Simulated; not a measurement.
# Timings for C2H4ClSi: PBE, CCSD(T) and more

C2H4ClSi has 8 atoms, and is taken here with a charge of −1 and with spin multiplicity 1. A run at the CCSD(T)/def2-SVP level (84 basis functions) needed 5.1 s, on 1 thread of an Arm Neoverse V1. Every run below took under a minute.

Neighbour distances include: Si–Cl 2.27 Å, Si–C 1.93 Å, C–C 1.35 Å, Si–H 1.55 Å. Single points, computed with an electronic-structure code. Settings: def2-SVP (84 functions). Hardware for each run: 1 thread of an Arm Neoverse V1.

| Method | Energy (hartree) | Correlation energy (hartree) | Wall time | Notes |
| --- | --- | --- | --- | --- |
| BLYP | −827.98806 | – | 1.8 s |  |
| PBE | −827.59650 | – | 1.8 s |  |
| r²SCAN | −827.94091 | – | 4.5 s |  |
| HF | −826.21185 | – | 0.77 s |  |
| B3LYP | −828.08161 | – | 2.3 s |  |
| PBE0-D4 | −827.68185 | – | 2.5 s |  |
| ωB97M-V | −827.95956 | – | 12 s |  |
| B2PLYP | −827.67112 | – | 3.9 s | 12 frozen orbitals |
| MP2 | −826.70674 | −0.49488 | 1.1 s | 12 frozen orbitals |
| RPA@PBE | −827.01874 | −0.84177 | 3.0 s | 12 frozen orbitals |
| CCSD(T) | −826.77597 | −0.56412 | 5.1 s | 12 frozen orbitals |

With matching settings and hardware, B2PLYP took about 2.2 times as long as PBE, MP2 about 0.62 times and RPA@PBE about 1.7 times. A ratio under one can come from fewer iterations or a quieter host. No ratio to PBE is drawn for CCSD(T), since the runs differ in settings. MP2 gives 88 % of the correlation energy of CCSD(T).

The CCSD(T) run was launched with `dft run in.yaml --threads 1 --pin off --max-ram 3480MiB --events-out events.jsonl --progress --plain --runs-dir runs`.

Each time is the wall time of a single run on a host shared with other jobs, which makes it rough. The program was a development build of December 2026, and later builds may differ in speed. Unless noted, its times include a search for a lower state from other starts. The results hold for the settings shown, and need not be converged.
